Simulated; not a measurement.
How long does r²SCAN take for BaCu2GeS4?

The system is a periodic cell of composition BaCu2GeS4. A run at the r²SCAN level (24 atoms, 5×5×2 k mesh) finished in 4.7 min, on 1 thread of an Intel Xeon Platinum 8259CL (Cascade Lake). Every run below took under ten minutes.

Starting cell: 24 atoms, edges of 6.215, 6.215 and 15.534 Å, angles of 90°, 90° and 120°, 21.65 Å³ per atom. Relaxation of the atoms, computed with an electronic-structure code. Further output: populations and field gradients. Settings: plane waves to 420 eV with PAW; a 5×5×2 k mesh; no spin polarisation. PBE took 6.4 min on 1 thread of an Intel Xeon Platinum 8259CL (Cascade Lake). Result: gap 1.00 eV.

Another cell: 24 atoms, space group P3_121, edges of 6.215, 6.215 and 15.534 Å, angles of 90°, 90° and 120°, 21.65 Å³ per atom. Single point with forces, stress, populations, fields on a grid and field gradients, computed with an electronic-structure code. Settings: plane waves to 500 eV with PAW; a 5×5×2 k mesh; no spin polarisation. r²SCAN took 4.7 min on 1 thread of an Intel Xeon Platinum 8259CL (Cascade Lake). Result: gap 1.35 eV, pressure −0.3 GPa, largest force 0.263 eV/Å.

The r²SCAN run was launched with:
    dft run input.yaml --threads 1 --pin off --max-ram 3072MiB --backend cpu --events-out ev --progress --plain --runs-dir out

Each time is the wall time of a single run on a shared host, where other jobs can slow it. The times of the program are those of a development build of December 2026. Gaps are read on the k mesh, which can miss the band edges. Results belong to these settings; their convergence is not shown here.
